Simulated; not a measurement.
# The cost of calculations on Si48C48O

The system is a slab of composition Si48C48O. A run at the HSE06 level (97 atoms, 1×1×1 k mesh) took 43 s, on one NVIDIA H100 GPU and 4 threads of an AMD EPYC 7R13 (Zen 3). Every run below took under a minute.

Cell: 97 atoms, edges of 9.242, 8.714 and 23.783 Å, angles of 90°. Single point with forces, populations and analysis of states, run with an electronic-structure code. Settings: plane waves to 420 eV with PAW; a 1×1×1 k mesh; no spin polarisation. HSE06 took 43 s on one NVIDIA H100 GPU and 4 threads of an AMD EPYC 7R13 (Zen 3). Result: gap 2.25 eV, largest force 0.430 eV/Å.

Starting cell: 97 atoms, edges of 9.242, 8.714 and 23.783 Å, angles of 90°. Its atoms' positions may differ from those above. Relaxation of the atoms, run with an electronic-structure code. Further output: populations. Settings: plane waves to 420 eV with PAW; a 2×2×1 k mesh; no spin polarisation. PBEsol took 26 s on one NVIDIA H100 GPU and 4 threads of an AMD EPYC 7R13 (Zen 3). Result: gap 0.29 eV.

The HSE06 run was launched with `dft run in.yaml --threads 4 --pin off --max-ram 42750MiB --runs-dir r --events-out ev --progress --plain --backend cuda --devices 0, --max-vram 37GiB`.

Times are wall-clock times, each measured once on a host shared with other jobs, which makes it rough. Other jobs may have used the GPU too. The program was a development build of December 2026, and later builds may differ in speed. Gaps lie between the cell's highest filled and lowest empty level on the k mesh. The 1×1×1 mesh is coarse, and a denser one would cost more. Results belong to these settings; their convergence is not shown here.
